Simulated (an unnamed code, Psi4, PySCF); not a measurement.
# C2H3O at 14 levels of theory: results, times and hardware

C2H3O (SMILES CC#[O+]) has 6 atoms, and is taken here with a charge of +1 and with spin multiplicity 3, which need not be its ground state. A run at the CCSD(T)/def2-TZVP level (111 basis functions) took 2.8 min in the unnamed code, on 1 thread of an Arm Neoverse V2.

Neighbour distances: C–O 1.11 Å, C–C 1.42 Å, C–H 1.10 Å. Single points, computed with the unnamed code. Settings: def2-TZVP (111 functions); unrestricted. Hardware for each run: 1 thread of an Arm Neoverse V2.

| Method | Energy (hartree) | Correlation energy (hartree) | Wall time | Notes |
| --- | --- | --- | --- | --- |
| BLYP | −152.66601 | – | 1.7 min |  |
| PBE | −152.52169 | – | 2.1 min |  |
| r²SCAN | −152.61868 | – | 4.0 min |  |
| HF | −151.87066 | – | 29 s |  |
| B3LYP | −152.70064 | – | 2.3 min |  |
| HSE06 | −152.51381 | – | 2.5 min |  |
| PBE0 | −152.52139 | – | 2.0 min |  |
| B2PLYP | −152.56394 | – | 3.4 min | 3 frozen orbitals |
| MP2 | −152.30966 | −0.43900 | 57 s | 3 frozen orbitals |
| RPA@PBE | −152.62115 | −0.82457 | 3.3 min | 3 frozen orbitals |
| CCSD(T) | −152.37269 | −0.50203 | 2.8 min | 3 frozen orbitals |

No ratio to PBE is drawn for the higher levels, because of different settings or searches for a lower state. MP2 gives 87 % of the correlation energy of CCSD(T).

The geometry is the same as above. Single points, computed with Psi4 1.11. Settings: def2-TZVP (111 functions); unrestricted.

| Method | Energy (hartree) | Correlation energy (hartree) | Notes |
| --- | --- | --- | --- |
| PBE | −152.52168 | – |  |
| M06-L | −152.68357 | – |  |
| M06-2X | −152.59430 | – |  |
| B2PLYP | −152.54267 | – | 3 frozen orbitals; density fitting for correlation |
| CCSD | −152.35326 | −0.48260 | 3 frozen orbitals |

No ratio to PBE is drawn for the higher levels, because of different hardware or settings or possibly different loads on the hosts. The T1 diagnostic reaches 0.059, so coupled cluster is less dependable here than usual.

The geometry is the same as above. Single points, computed with PySCF 2.14.0. Settings: def2-TZVP (111 functions); unrestricted. Hardware for each run: 1 thread of an Intel Xeon Platinum 8259CL (Cascade Lake).

| Method | Energy (hartree) |
| --- | --- |
| PBE | −152.52169 |
| r²SCAN | −152.61868 |
| B3LYP | −152.70063 |

The CCSD(T) run was launched with `dft run job.yaml --threads 1 --pin off --max-ram 3480MiB --events-out events.jsonl --progress --plain --runs-dir runs`.

Each time is the wall time of a single run on a host shared with other jobs, which makes it rough. The unnamed code was a development build of December 2026, and later builds may differ in speed. Unless noted, its times include a search for a lower state from other starts. Results belong to these settings; their convergence is not shown here.
